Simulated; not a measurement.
The cost of calculations on GaBHO

GaBHO has 4 atoms, and is taken here as neutral and with spin multiplicity 2. A run at the r²SCAN-D4/def2-SVP level (65 basis functions) needed 2.9 s, on 1 thread of an Intel Xeon 6975P-C (Granite Rapids). Every run below took under ten seconds.

Neighbour distances: Ga–O 2.07 Å, B–O 1.21 Å. No bond of normal length joins GaBO and H, which come within 1.98 Å. Single points, run with an electronic-structure code. Settings: unrestricted. Each run used 1 thread of an Intel Xeon 6975P-C (Granite Rapids).

Method     Basis                    Energy (hartree)  Wall time  Notes
r²SCAN-D4  def2-SVP (65 functions)  −2025.07310       2.9 s      no search from other starts
HF         STO-3G (29 functions)    −1999.68607       2.7 s

No ratio is drawn from the two times, since the runs differ in settings. ⟨S²⟩ of the unrestricted determinant reaches 1.91, against 0.75 for a pure spin state.

The r²SCAN-D4/def2-SVP run was launched with:
    dft run input.yaml --threads 1 --pin off --max-ram 2610MiB --events-out events.jsonl --progress --plain --runs-dir runs

Each time is the wall time of a single run on a host shared with other jobs, which makes it rough. The program was a development build of December 2026, and later builds may differ in speed. Unless noted, its times include a search for a lower state from other starts. Results belong to these settings; their convergence is not shown here.
